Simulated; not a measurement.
# Al47BiO72 at 2 levels of theory: results, times and hardware

The system is a supercell of composition Al47BiO72 with a charge of +1 per cell. A run at the HSE06 level (120 atoms, 1×1×1 shifted k mesh) took 73 s, on one NVIDIA GB300 GPU and 8 threads of an Arm Neoverse V2. Every run below took under five minutes.

Cell: 120 atoms, edges of 9.548, 9.548 and 13.014 Å, angles of 90°, 90° and 120°, 8.56 Å³ per atom. Single point with forces, populations and analysis of states, computed with an electronic-structure code. Settings: plane waves to 420 eV with PAW; a 1×1×1 shifted k mesh; spin-polarised; symmetry off. HSE06 took 73 s on one NVIDIA GB300 GPU and 8 threads of an Arm Neoverse V2. Result: gap 1.56 eV, largest force 0.381 eV/Å, net moment 1.00 μB.

Starting cell: 120 atoms, edges of 9.548, 9.548 and 13.014 Å, angles of 90°, 90° and 120°, 8.56 Å³ per atom. Its atoms' positions may differ from those above. Relaxation of the atoms, computed with an electronic-structure code. Further output: populations. Settings: plane waves to 420 eV with PAW; a 1×1×1 shifted k mesh; spin-polarised; symmetry off. PBEsol took 14 s on one NVIDIA GB300 GPU and 8 threads of an Arm Neoverse V2. Result: gap 0.40 eV, net moment 1.00 μB.

The HSE06 run was launched with `dft run in.yaml --threads 8 --pin off --max-ram 118750MiB --runs-dir r --events-out ev --progress --plain --backend cuda --devices 0,`.

Each time is the wall time of a single run on a shared host, where other jobs can slow it. Other jobs may have used the GPU too. The times of the program are those of a development build of December 2026. With spin, its times can include a search for a lower state. Gaps lie between the cell's highest filled and lowest empty level on the k mesh. The 1×1×1 mesh is coarse, and a denser one would cost more. The results hold for the settings shown, and need not be converged.
